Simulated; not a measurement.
# How long does CCSD(T) take for Na4Te2?

Na4Te2 has 6 atoms, and is taken here as neutral and with spin multiplicity 1. A run at the CCSD(T)/def2-SVP level (112 basis functions) needed 20 s, on 4 threads of an Arm Neoverse V2, building on an earlier run. Every run below took under a minute.

Neighbour distances: Na–Te 2.77 to 3.05 Å, Na–Na 3.38 Å. Single points, computed with an electronic-structure code. Settings: no search from other starts. Each one ran with 4 threads of an Arm Neoverse V2.

| Method | Basis | Energy (hartree) | Correlation energy (hartree) | HOMO–LUMO gap (eV) | Dipole (D) | Wall time | Notes |
| --- | --- | --- | --- | --- | --- | --- | --- |
| BLYP-D4 | def2-TZVP (228 functions) | −1185.36392 | – | 1.13 | – | 4.3 s | core potential; started from an earlier run |
| PBE-D4 | def2-TZVP (228 functions) | −1184.98701 | – | 1.26 | 11.70 | 3.9 s | core potential; started from an earlier run; also forces |
| r²SCAN-D4 | def2-TZVP (228 functions) | −1185.55615 | – | 1.62 | – | 7.0 s | core potential; started from an earlier run |
| HF | STO-3G (90 functions) | −13733.92391 | – | 10.86 | – | 0.65 s |  |
| BHLYP-D4 | def2-TZVP (228 functions) | −1185.33005 | – | 3.31 | – | 8.5 s | core potential; started from an earlier run |
| PBE0-D4 | def2-TZVP (228 functions) | −1185.08515 | – | 2.38 | – | 6.5 s | core potential; started from an earlier run |
| B2PLYP | def2-TZVP (228 functions) | −1184.83241 | – | – | – | 9.0 s | 12 frozen orbitals; core potential; started from an earlier run |
| MP2 | def2-TZVP (228 functions) | −1183.28935 | −1.62275 | – | – | 4.9 s | 12 frozen orbitals; core potential; started from an earlier run |
| CCSD(T) | def2-SVP (112 functions) | −1181.71564 | −0.29736 | – | – | 20 s | 12 frozen orbitals; core potential; started from an earlier run |

No ratio to PBE-D4/def2-TZVP is drawn for the higher levels, since the runs differ in settings.

The CCSD(T)/def2-SVP run was launched with `dft run in.yaml --threads 4 --pin off --events-out ev --progress --plain --max-ram 4787MiB`.

Times are wall-clock times, each measured once on a shared host, where other jobs can slow it. The program was a development build of December 2026, and later builds may differ in speed. Results belong to these settings; their convergence is not shown here.
